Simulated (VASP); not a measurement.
# What PBE and r²SCAN cost for PdNiO2

The system is a crystal of composition PdNiO2. A run at the r²SCAN+U level (4 atoms, 7×7×7 k mesh) needed 44 min in VASP, with 1 MPI rank on an AMD EPYC 7R13 (Zen 3).

Cell: 4 atoms, space group R-3m, edges of 6.459 Å, angles of 29.3°, 14.32 Å³ per atom. Single points with forces, stress and populations, computed with VASP 6.6.1. Settings: spin-polarised.
- PBE (plane waves to 600 eV with PAW (Ni, O, Pd); 9×9×9 mesh): 24 min with 1 MPI rank on an Intel Xeon; no gap, pressure −21.2 GPa, largest force 1.089 eV/Å, net moment 1.07 μB
- r²SCAN+U (plane waves to 520 eV with PAW (Ni, O, Pd); 7×7×7 mesh; U = 6 eV on Ni, 6 eV on Pd; total moment held): 44 min with 1 MPI rank on an AMD EPYC 7R13 (Zen 3); pressure −15.9 GPa, largest force 0.150 eV/Å, net moment 4.00 μB

No ratio is drawn from the two times, since the runs differ in hardware and settings. The time of r²SCAN+U includes a first step with PBE, which took 15 min.

Each step of the r²SCAN+U run was launched with `mpirun -np 1 vasp_std > vasp.out`.

Times are wall-clock times, each measured once on a host shared with other jobs, which makes it rough. The results hold for the settings shown, and need not be converged.
